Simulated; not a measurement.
# What HF and r²SCAN cost for C4H8AlB

C4H8AlB has 14 atoms, and is taken here as neutral and with spin multiplicity 1. A run at the r²SCAN-D4/def2-SVP level (128 basis functions) needed 1.7 s, on 2 threads of an Intel Xeon 6975P-C (Granite Rapids). Every run below took under ten seconds.

Neighbour distances include: Al–C 1.98 to 2.08 Å, Al–B 2.40 Å, C–C 1.20 to 1.43 Å, B–C 1.52 Å. Single points, computed with an electronic-structure code. Hardware for each run: 2 threads of an Intel Xeon 6975P-C (Granite Rapids).

| Method | Basis | Energy (hartree) | HOMO–LUMO gap (eV) | Wall time | Notes |
| --- | --- | --- | --- | --- | --- |
| r²SCAN-D4 | def2-SVP (128 functions) | −424.07111 | 2.96 | 1.7 s | no search from other starts |
| HF | STO-3G (42 functions) | −417.58579 | – | 0.18 s |  |

No ratio is drawn from the two times, since the runs differ in settings.

The r²SCAN-D4/def2-SVP run was launched with `dft run input.yaml --threads 2 --pin off --max-ram 5220MiB --events-out events.jsonl --progress --plain --runs-dir runs`.

Each time is the wall time of a single run on a shared host, where other jobs can slow it. The times of the program are those of a development build of December 2026. Unless noted, its times include a search for a lower state from other starts. The results hold for the settings shown, and need not be converged.
